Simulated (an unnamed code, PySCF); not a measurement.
# Timings for CClF2: PBE, full CI and more

CClF2 (SMILES F[C](F)Cl) has 4 atoms, and is taken here as neutral and with spin multiplicity 2. A run at the full CI/STO-3G level (24 basis functions) finished in 4.8 s in the unnamed code, on 1 thread of an Arm Neoverse V2.

Neighbour distances: C–Cl 1.72 Å, C–F 1.31 Å. Single points, run with the unnamed code. Settings: STO-3G (24 functions); unrestricted. Each run used 1 thread of an Arm Neoverse V2.

| Method | Energy (hartree) | Correlation energy (hartree) | Wall time | Notes |
| --- | --- | --- | --- | --- |
| PBE | −689.10819 | – | 1.7 s |  |
| revPBE | −689.40222 | – | 1.7 s |  |
| r²SCAN | −689.47760 | – | 4.8 s |  |
| HF | −688.00798 | – | 0.14 s |  |
| B3LYP | −689.51885 | – | 1.8 s |  |
| HSE06 | −689.20246 | – | 2.1 s |  |
| ωB97M-V | −689.60766 | – | 24 s |  |
| B2PLYP | −689.10501 | – | 2.1 s | 8 frozen orbitals |
| MP2 | −688.09050 | −0.08252 | 0.16 s | 8 frozen orbitals |
| RPA@PBE | −688.17443 | −0.20680 | 2.0 s | 8 frozen orbitals |
| CCSD(T) | −688.11523 | −0.10726 | 0.34 s | 8 frozen orbitals |
| CCSDT | −688.11631 | −0.10833 | 1.0 s | 8 frozen orbitals |
| CCSDT(Q) | −688.11635 | −0.10838 | 1.8 s | 8 frozen orbitals |
| full CI | −688.11627 | – | 4.8 s | 8 frozen orbitals |

No ratio to PBE is drawn for the higher levels, because of different settings or searches for a lower state. CCSDT(Q) lies 1.12 millihartree below CCSD(T).

The geometry is the same as above. Single points, computed with PySCF 2.14.0. Settings: STO-6G (24 functions); unrestricted. Hardware for each run: 1 thread of an Arm Neoverse N1.

| Method | Energy (hartree) | Correlation energy (hartree) | Dipole (D) | Notes |
| --- | --- | --- | --- | --- |
| PBE | −694.77653 | – | 1.43 |  |
| r²SCAN | −695.15423 | – | 1.31 |  |
| B3LYP | −695.18873 | – | 1.25 |  |
| B2PLYP | −694.76024 | – | – | 8 frozen orbitals |
| MP2 | −693.71908 | −0.08279 | – | 8 frozen orbitals |
| CISD | −693.73721 | −0.10092 | – | 8 frozen orbitals |
| CCSD(T) | −693.74410 | −0.10781 | – | 8 frozen orbitals |
| CCSDT | −693.74520 | −0.10891 | – | 8 frozen orbitals |

CCSDT lies 1.10 millihartree below CCSD(T).

The full CI/STO-3G run was launched with `dft run job.yaml --threads 1 --pin off --max-ram 2610MiB --events-out events.jsonl --progress --plain --runs-dir runs`.

Each time is the wall time of a single run on a shared host, where other jobs can slow it. The times of the unnamed code are those of a development build of December 2026. Unless noted, its times include a search for a lower state from other starts. The results hold for the settings shown, and need not be converged.
